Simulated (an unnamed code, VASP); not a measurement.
# Ga16O23: results and run times by method

The system is a supercell of composition Ga16O23. A run at the HSE06 level (39 atoms, 1×1×1 shifted k mesh) finished in 55 s in the unnamed code, on 8 threads of an AMD EPYC 7R43 (Zen 3), building on an earlier run.

Cell: 39 atoms, edges of 5.399, 10.798 and 10.798 Å, angles of 55.9°, 10.32 Å³ per atom. Single points with forces, computed with the unnamed code. Settings: a 1×1×1 shifted k mesh; no spin polarisation. Each one ran with 8 threads of an AMD EPYC 7R43 (Zen 3).

| Method | Basis | Gap (eV) | Largest force (eV/Å) | Wall time | Notes |
| --- | --- | --- | --- | --- | --- |
| PBE | PAW (an earlier set), 550 eV | 2.60 | 0.024 | 5.6 s |  |
| r²SCAN | PAW (an earlier set), 500 eV | 3.03 | 0.154 | 7.7 s |  |
| HSE06 | PAW (an earlier set), 420 eV | 3.74 | 0.194 | 55 s | started from an earlier run; also populations and analysis of states |

No ratio to PBE is drawn for r²SCAN or HSE06, since the runs differ in settings. At one k point in this cell, the results of HSE06 may be off.

Cell: 39 atoms, edges of 5.399, 10.798 and 10.798 Å, angles of 55.9°, 10.32 Å³ per atom. Its atoms' positions may differ from those above. Single point with forces and stress, run with VASP 6.6.1. Settings: plane waves to 580 eV with PAW (Ga_d, O); a 1×1×1 k mesh; no spin polarisation; r²SCANh (PRECFOCK = Fast). Result: gap 3.00 eV, pressure −2.9 GPa, largest force 0.149 eV/Å.

The HSE06 run was launched with `dft run input.yaml --threads 8 --pin off --max-ram 18841MiB --backend cpu --events-out ev --progress --plain --runs-dir out`.

Each time is the wall time of a single run on a shared host, where other jobs can slow it. The unnamed code was a development build of December 2026, and later builds may differ in speed. Gaps lie between the cell's highest filled and lowest empty level on the k mesh. The 1×1×1 mesh is coarse, and a denser one would cost more. The results hold for the settings shown, and need not be converged.
